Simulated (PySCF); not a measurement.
How long does B3LYP take for C2HRb?

C2HRb has 4 atoms, and is taken here as neutral and with spin multiplicity 1. A run at the B3LYP-D3(BJ)/ma-def2-TZVP level (113 basis functions) needed 2.8 s in PySCF, on 1 thread of an Arm Neoverse N1. Every run below took under ten seconds.

Neighbour distances: Rb–C 2.74 Å, C–C 1.24 Å, C–H 1.08 Å. Single points, run with PySCF 2.14.0 (with in-house routines). Settings: ma-def2-TZVP (113 functions); density fitting; core potential. Hardware for each run: 1 thread of an Arm Neoverse N1.

Method         Energy (hartree)  HOMO–LUMO gap (eV)  Dipole (D)  Wall time
OPBE           −100.88847        2.30                9.67        4.7 s
PBE-D3(BJ)     −100.75327        2.51                9.55        4.7 s
r²SCAN-D3(BJ)  −100.82204        3.32                9.95        7.1 s
HF             −100.07237        7.35                10.41       0.77 s
B3LYP-D3(BJ)   −100.87738        3.55                9.87        2.8 s
BHandHLYP      −100.76297        5.20                10.15       2.6 s
PBE0-D3(BJ)    −100.75525        4.05                9.92        2.6 s

No ratio to PBE-D3(BJ) is drawn for the higher levels, because of different settings or a very short run.

Each time is the wall time of a single run on a shared host, where other jobs can slow it. Results belong to these settings; their convergence is not shown here.
